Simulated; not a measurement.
# GeI4: results and run times by method

GeI4 has 5 atoms, and is taken here with a charge of +1 and with spin multiplicity 2. A run at the CCSD(T)/def2-TZVPP level (248 basis functions) finished in 69 s, on one NVIDIA H100 GPU and 2 threads of an AMD EPYC 7R13 (Zen 3). Every run below took under five minutes.

Neighbour distances: Ge–I 2.50 Å. Single points, run with an electronic-structure code. Settings: unrestricted; core potential.

| Method | Basis | Energy (hartree) | Correlation energy (hartree) | Wall time | Hardware | Notes |
| --- | --- | --- | --- | --- | --- | --- |
| PBE-D4 | def2-TZVPP (248 functions) | −3267.34031 | – | 94 s | 2 threads, AMD EPYC 7R13 (Zen 3) |  |
| r²SCAN-D4 | def2-TZVPP (248 functions) | −3268.13828 | – | 3.3 min | 2 threads, AMD EPYC 7R13 (Zen 3) |  |
| B3LYP-D4 | def2-TZVPP (248 functions) | −3268.11059 | – | 3.6 min | 2 threads, AMD EPYC 7R13 (Zen 3) |  |
| PBE0-D4 | def2-TZVPP (248 functions) | −3267.47497 | – | 4.5 min | 2 threads, AMD EPYC 7R13 (Zen 3) |  |
| B2PLYP | def2-TZVPP (248 functions) | −3266.62663 | – | 2.3 min | 2 threads, AMD EPYC 7R13 (Zen 3) | 25 frozen orbitals |
| MP2 | def2-QZVPP (417 functions) | −3265.03424 | −3.14031 | 2.0 min | 1 × NVIDIA H100 + 2 threads, AMD EPYC 7R13 (Zen 3) | 25 frozen orbitals |
| CCSD(T) | def2-TZVPP (248 functions) | −3263.97561 | −2.12883 | 69 s | 1 × NVIDIA H100 + 2 threads, AMD EPYC 7R13 (Zen 3) | 25 frozen orbitals |

No ratio to PBE-D4/def2-TZVPP is drawn for the higher levels, because of different hardware or settings or searches for a lower state.

The CCSD(T)/def2-TZVPP run was launched with `dft run in.yaml --threads 2 --pin off --events-out ev --progress --plain --max-ram 32768MiB --backend cuda --devices 0, --max-vram 18GiB`.

Each time is the wall time of a single run on a host shared with other jobs, which makes it rough. Other jobs may have used the GPU too. The program was a development build of December 2026, and later builds may differ in speed. Unless noted, its times include a search for a lower state from other starts. The results hold for the settings shown, and need not be converged.
